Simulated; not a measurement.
# CHGeP: results and run times by method

CHGeP has 4 atoms, and is taken here with a charge of +1 and with spin multiplicity 4, which need not be its ground state. A run at the CCSDTQ/STO-3G level (33 basis functions) took 66 s, on 1 thread of an Arm Neoverse V2. Every run below took under five minutes.

Neighbour distances: Ge–P 2.08 Å, Ge–C 1.75 Å, C–H 1.08 Å. Single points, run with an electronic-structure code. Hardware for each run: 1 thread of an Arm Neoverse V2.

| Method | Basis | Energy (hartree) | Correlation energy (hartree) | Wall time | Notes |
| --- | --- | --- | --- | --- | --- |
| LDA | cc-pVDZ (64 functions) | −2451.74608 | – | 5.5 s | unrestricted |
| PBE | cc-pVDZ (64 functions) | −2456.02357 | – | 9.5 s | unrestricted |
| B97M-V | cc-pVDZ (64 functions) | −2456.06759 | – | 45 s | unrestricted |
| r²SCAN | cc-pVDZ (64 functions) | −2456.48644 | – | 24 s | unrestricted |
| HF | cc-pVDZ (64 functions) | −2454.11712 | – | 7.0 s | unrestricted |
| B3LYP | cc-pVDZ (64 functions) | −2456.60397 | – | 12 s | unrestricted |
| PBE0 | cc-pVDZ (64 functions) | −2456.10522 | – | 7.5 s | unrestricted |
| ωB97M-V | cc-pVDZ (64 functions) | −2456.38758 | – | 33 s | unrestricted |
| B2PLYP | cc-pVDZ (64 functions) | −2455.95188 | – | 13 s | 20 frozen orbitals; unrestricted |
| MP2 | 6-31G (53 functions) | −2454.01800 | −0.30602 | 14 s | 15 frozen orbitals; restricted open-shell |
| RPA@PBE | cc-pVDZ (64 functions) | −2454.52219 | −0.46246 | 15 s | 20 frozen orbitals; unrestricted |
| CCSD(T) | cc-pVDZ (64 functions) | −2454.39754 | −0.28042 | 38 s | 20 frozen orbitals; unrestricted |
| CCSDT(Q) | cc-pVDZ (64 functions) | −2454.40180 | −0.28468 | 1.8 min | 20 frozen orbitals; unrestricted |
| CCSDTQ | STO-3G (33 functions) | −2426.45569 | −0.11045 | 66 s | 20 frozen orbitals; unrestricted; no search from other starts; density fitting |

No ratio to PBE/cc-pVDZ is drawn for the higher levels, because of different settings or searches for a lower state. ⟨S²⟩ of the unrestricted determinant reaches 4.28, against 3.75 for a pure spin state. CCSDT(Q)/cc-pVDZ lies 4.26 millihartree below CCSD(T)/cc-pVDZ. The T1 diagnostic reaches 0.058, so coupled cluster is less dependable here than usual.

The CCSDTQ/STO-3G run was launched with `dft run in.yaml --threads 1 --pin off --events-out ev --progress --plain --max-ram 2393MiB`.

Times are wall-clock times, each measured once on a host shared with other jobs, which makes it rough. The times of the program are those of a development build of December 2026. Unless noted, its times include a search for a lower state from other starts. The results hold for the settings shown, and need not be converged.
